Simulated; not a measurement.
# C3H4CaLi at 2 levels of theory: results, times and hardware

C3H4CaLi has 9 atoms, and is taken here as neutral and with spin multiplicity 2. A run at the r²SCAN-D4/def2-SVP level (95 basis functions) took 5.1 s, on 2 threads of an Arm Neoverse V1. Every run below took under ten seconds.

Neighbour distances include: Ca–C 2.23 to 2.65 Å, Li–Ca 2.89 Å, C–C 1.25 to 1.36 Å, Li–C 2.13 to 2.50 Å. Single points, computed with an electronic-structure code. Settings: unrestricted. Hardware for each run: 2 threads of an Arm Neoverse V1.
- r²SCAN-D4 (def2-SVP, 95 functions; no search from other starts): 5.1 s; energy −801.35554 hartree
- HF (STO-3G, 37 functions): 0.50 s; energy −791.60972 hartree

No ratio is drawn from the two times, since the runs differ in settings. ⟨S²⟩ of the unrestricted determinant reaches 1.00, against 0.75 for a pure spin state.

The r²SCAN-D4/def2-SVP run was launched with `dft run input.yaml --threads 2 --pin off --max-ram 4350MiB --events-out events.jsonl --progress --plain --runs-dir runs`.

Times are wall-clock times, each measured once on a host shared with other jobs, which makes it rough. The program was a development build of December 2026, and later builds may differ in speed. Unless noted, its times include a search for a lower state from other starts. The results hold for the settings shown, and need not be converged.
